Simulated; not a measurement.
# Al16N16F at 4 levels of theory: results, times and hardware

The system is a supercell of composition Al16N16F. A run at the HSE06 level (33 atoms, 1×1×1 shifted k mesh) needed 18 s, on one NVIDIA H100 GPU and 2 threads of an AMD EPYC 7R13 (Zen 3). Every run below took under a minute.

Cell: 33 atoms, edges of 6.260, 6.260 and 10.036 Å, angles of 90°, 90° and 120°, 10.32 Å³ per atom. Single points with forces, computed with an electronic-structure code. Settings: spin-polarised; total moment held. Each run used one NVIDIA H100 GPU and 2 threads of an AMD EPYC 7R13 (Zen 3).

| Method | Basis | k mesh | Gap (eV) | Largest force (eV/Å) | Net moment (μB) | Wall time |
| --- | --- | --- | --- | --- | --- | --- |
| LDA | PAW, 420 eV | 1×1×1 shifted | 1.01 | 0.189 | 1.00 | 17 s |
| PBE | PAW, 420 eV | 2×2×2 shifted | 1.27 | 0.404 | 1.00 | 23 s |
| r²SCAN | PAW, 500 eV | 1×1×1 shifted | 2.15 | 0.352 | 1.00 | 17 s |
| HSE06 | PAW, 420 eV | 1×1×1 shifted | 3.38 | 0.382 | 1.00 | 18 s |

No ratio to PBE is drawn for r²SCAN or HSE06, since the runs differ in settings. From LDA to HSE06 the gap goes from 1.01 to 3.38 eV. At one k point in this cell, the results of HSE06 may be off.

Times are wall-clock times, each measured once on a shared host, where other jobs can slow it. Other jobs may have used the GPU too. The times of the program are those of a development build of December 2026. With spin, its times can include a search for a lower state. Gaps lie between the cell's highest filled and lowest empty level on the k mesh. The 1×1×1 mesh is coarse, and a denser one would cost more. The results hold for the settings shown, and need not be converged.
